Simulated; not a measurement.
C6H6N3 at 2 levels of theory: results, times and hardware

C6H6N3 (SMILES N#Cc1cccc([NH3+])n1) has 15 atoms, and is taken here with a charge of +1 and with spin multiplicity 3, which need not be its ground state. A run at the PBE0/def2-SVPD level (228 basis functions) needed 17 s, on 4 threads of an Intel Xeon Platinum 8488C (Sapphire Rapids). Every run below took under a minute.

Neighbour distances: C–N 1.16 to 1.48 Å, C–C 1.39 to 1.44 Å, N–H 1.03 Å, C–H 1.09 Å. Single point, computed with an electronic-structure code. Settings: def2-SVPD (228 functions); unrestricted. PBE0 took 17 s on 4 threads of an Intel Xeon Platinum 8488C (Sapphire Rapids). Result: energy −395.35354 hartree.

Another geometry was used too. Neighbour distances: C–N 1.14 to 1.49 Å, C–C 1.38 to 1.43 Å, N–H 1.03 Å, C–H 1.08 Å. Single point, run with an electronic-structure code. Settings: def2-SVP (156 functions); unrestricted; no search from other starts. r²SCAN-D4 took 3.6 s on 4 threads of an Intel Xeon Platinum 8488C (Sapphire Rapids). Result: energy −395.56952 hartree.

The PBE0/def2-SVPD run was launched with:
    dft run input.yaml --threads 4 --pin off --max-ram 7830MiB --events-out events.jsonl --progress --plain --runs-dir runs

Each time is the wall time of a single run on a host shared with other jobs, which makes it rough. The program was a development build of December 2026, and later builds may differ in speed. Unless noted, its times include a search for a lower state from other starts. The results hold for the settings shown, and need not be converged.
